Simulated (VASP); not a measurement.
# The cost of calculations on ScTl2Al

The system is a crystal of composition ScTl2Al. A run at the r²SCAN level (4 atoms, 8×8×8 k mesh) needed 4.5 min in VASP, with 1 MPI rank on an Intel Xeon Platinum 8375C (Ice Lake). Every run below took under five minutes.

Cell: 4 atoms, space group Fm-3m, edges of 5.043 Å, angles of 60°, 22.68 Å³ per atom. Single point with populations, run with VASP 6.6.1. Settings: plane waves to 500 eV with PAW (Al, Sc_sv, Tl_d); an 8×8×8 k mesh; noncollinear spin. PBEsol+SOC took 3.7 min with 1 MPI rank on an Intel Xeon Platinum 8559C (Emerald Rapids). Result: pressure −0.9 GPa.

Another cell: 4 atoms, space group Fm-3m, edges of 4.952 Å, angles of 60°, 21.47 Å³ per atom. Single point, run with VASP 6.6.1. Settings: plane waves to 550 eV with PAW (Al, Sc_sv, Tl_d); an 8×8×8 k mesh; no spin polarisation. r²SCAN took 4.5 min with 1 MPI rank on an Intel Xeon Platinum 8375C (Ice Lake). Result: no gap, pressure 4.6 GPa.

The time of r²SCAN includes a first step with PBE, which took 75 s.

Each step of the r²SCAN run was launched with `mpirun -np 1 vasp_std > vasp.out`.

Each time is the wall time of a single run on a host shared with other jobs, which makes it rough. Results belong to these settings; their convergence is not shown here.
